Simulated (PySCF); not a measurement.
# What ωB97X-D and PBE0 cost for CH3F5Se

CH3F5Se (SMILES C[Se](F)(F)(F)(F)F) has 10 atoms, and is taken here as neutral and with spin multiplicity 1. An NMR calculation at the PBE0/pcSseg-1 level (158 basis functions) needed 41 s in PySCF, on 1 thread of an Arm Neoverse N1.

Neighbour distances: Se–F 1.72 to 1.73 Å, C–Se 1.91 Å, C–H 1.09 Å. NMR calculations, computed with PySCF 2.14.0 (with in-house routines). Settings: pcSseg-1 (158 functions); density fitting. Each run used 1 thread of an Arm Neoverse N1.

| Method | Mean C shielding (ppm) | Mean H shielding (ppm) | HOMO–LUMO gap (eV) | Wall time | Notes |
| --- | --- | --- | --- | --- | --- |
| PBE0 | 124.8 | 27.78 | 8.63 | 41 s | also field gradients and fields on a grid |
| ωB97X-D | 124.4 | 27.89 | 12.33 | 41 s |  |

No ratio is drawn from the two times, since the runs differ in settings.

Each time is the wall time of a single run on a host shared with other jobs, which makes it rough. Results belong to these settings; their convergence is not shown here.
